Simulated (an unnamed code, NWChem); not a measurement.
# Timings for C3H7P: r²SCAN, CCSD(T) and more

C3H7P (SMILES CC(C)=P) has 11 atoms, and is taken here as neutral and with spin multiplicity 1. A run at the CCSD(T)/def2-SVP level (95 basis functions) needed 4.8 s in the unnamed code, on 2 threads of an Intel Xeon at 2.7 GHz.

Neighbour distances: C–P 1.69 Å, C–C 1.50 Å, P–H 1.44 Å, C–H 1.10 Å. Single points, run with the unnamed code. Each one ran with 2 threads of an Intel Xeon at 2.7 GHz.

| Method | Basis | Energy (hartree) | Correlation energy (hartree) | Wall time | Notes |
| --- | --- | --- | --- | --- | --- |
| MP2 | def2-TZVPP (233 functions) | −459.10864 | −0.66912 | 5.1 s | 8 frozen orbitals |
| CCSD(T) | def2-SVP (95 functions) | −458.81478 | −0.62192 | 4.8 s | 8 frozen orbitals |

No ratio is drawn from the two times, since the runs differ in settings.

Another geometry was used too. Neighbour distances: C–P 1.68 Å, C–C 1.49 to 1.50 Å, P–H 1.40 Å, C–H 1.09 Å. Single point with forces, run with NWChem 7.3.0. Settings: 6-311G (81 functions), dlDF. Result: energy −461.71614 hartree, HOMO–LUMO gap 8.01 eV, dipole 2.13 D.

Neighbour distances: C–P 1.68 Å, C–C 1.49 to 1.50 Å, P–H 1.40 Å, C–H 1.09 Å. Single point, run with the unnamed code. Settings: def2-SVP (95 functions); no search from other starts. r²SCAN-D4 took 1.7 s on 2 threads of an Intel Xeon at 2.7 GHz. Result: energy −459.56025 hartree.

The CCSD(T)/def2-SVP run was launched with `dft run input.yaml --threads 2 --pin off --max-ram 4350MiB --events-out events.jsonl --progress --plain --runs-dir runs`.

Each time is the wall time of a single run on a host shared with other jobs, which makes it rough. The unnamed code was a development build of December 2026, and later builds may differ in speed. Unless noted, its times include a search for a lower state from other starts. The results hold for the settings shown, and need not be converged.
